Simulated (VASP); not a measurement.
# PdGa2Te2: results and run times by method

The system is a crystal of composition PdGa2Te2. A run at the r²SCAN level (10 atoms, 12×12×2 k mesh) took 75 min in VASP, with 1 MPI rank on a virtual AMD Turin.

Cell: 10 atoms, space group P6_3/mmc, edges of 4.424, 4.424 and 15.730 Å, angles of 90°, 90° and 120°, 26.67 Å³ per atom. Single points with forces and stress, run with VASP 6.6.1. Settings: plane waves to 520 eV with PAW (Ga_d, Pd, Te); a 12×12×2 k mesh; no spin polarisation.
- PBE (also fields on a grid): 37 min with 1 MPI rank on an AMD EPYC 7R13 (Zen 3); no gap, pressure 0.0 GPa, largest force 0.017 eV/Å
- r²SCAN: 75 min with 1 MPI rank on a virtual AMD Turin; no gap, pressure −1.6 GPa, largest force 0.167 eV/Å

No ratio is drawn from the two times, since the runs differ in hardware and settings. The time of r²SCAN includes a first step with PBE, which took 14 min. A busy host probably lengthened the run of r²SCAN.

Each step of the r²SCAN run was launched with `mpirun -np 1 vasp_std > vasp.out`.

Times are wall-clock times, each measured once on a shared host, where other jobs can slow it. The results hold for the settings shown, and need not be converged.
